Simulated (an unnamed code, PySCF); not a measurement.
# Timings for C5H3F2N: MP2 and more

C5H3F2N (SMILES Fc1ccnc(F)c1) has 11 atoms, and is taken here as neutral and with spin multiplicity 1. A run at the MP2/def2-TZVPP level (290 basis functions) took 9.0 s in the unnamed code, on 2 threads of an Intel Xeon 6975P-C (Granite Rapids).

Neighbour distances: C–F 1.33 Å, C–N 1.30 to 1.33 Å, C–C 1.38 to 1.39 Å, C–H 1.08 to 1.09 Å. NMR calculations, computed with PySCF 2.14.0 (with in-house routines). Settings: pcSseg-2 (330 functions); density fitting. Each run used 1 thread of an Arm Neoverse V2.

| Method | Mean C shielding (ppm) | Mean H shielding (ppm) | HOMO–LUMO gap (eV) | Notes |
| --- | --- | --- | --- | --- |
| KT3 | 45.3 | 24.48 | 4.92 |  |
| B97-2 | 39.2 | 24.28 | 6.56 |  |
| PBE0 | 37.0 | 24.10 | 6.86 | also field gradients |
| ωB97X-D | 35.5 | 24.20 | 10.41 |  |

With matching settings and hardware, ωB97X-D took about as long as KT3. No ratio to KT3 is drawn for PBE0, since the runs differ in settings.

Another geometry was used too. Neighbour distances: C–F 1.33 Å, C–N 1.31 to 1.34 Å, C–C 1.39 to 1.40 Å, C–H 1.09 to 1.10 Å. Single points, computed with the unnamed code. Each run used 2 threads of an Intel Xeon 6975P-C (Granite Rapids).

| Method | Basis | Energy (hartree) | Correlation energy (hartree) | Wall time | Notes |
| --- | --- | --- | --- | --- | --- |
| MP2 | def2-TZVPP (290 functions) | −446.03983 | −1.45573 | 9.0 s | 8 frozen orbitals |
| CCSD(T) | def2-SVP (127 functions) | −445.28689 | −1.22865 | 16 s | 8 frozen orbitals |

No ratio is drawn from the two times, since the runs differ in settings.

Another geometry was used too. Neighbour distances: C–F 1.33 to 1.34 Å, C–N 1.31 to 1.32 Å, C–C 1.38 to 1.39 Å, C–H 1.08 Å. Single point, computed with the unnamed code. Settings: def2-SVP (127 functions); no search from other starts. r²SCAN-D4 took 1.6 s on 2 threads of an Intel Xeon 6975P-C (Granite Rapids). Result: energy −446.21109 hartree, HOMO–LUMO gap 5.20 eV.

The MP2/def2-TZVPP run was launched with `dft run input.yaml --threads 2 --pin off --max-ram 5220MiB --events-out events.jsonl --progress --plain --runs-dir runs`.

Each time is the wall time of a single run on a host shared with other jobs, which makes it rough. The times of the unnamed code are those of a development build of December 2026. Unless noted, its times include a search for a lower state from other starts. The results hold for the settings shown, and need not be converged.
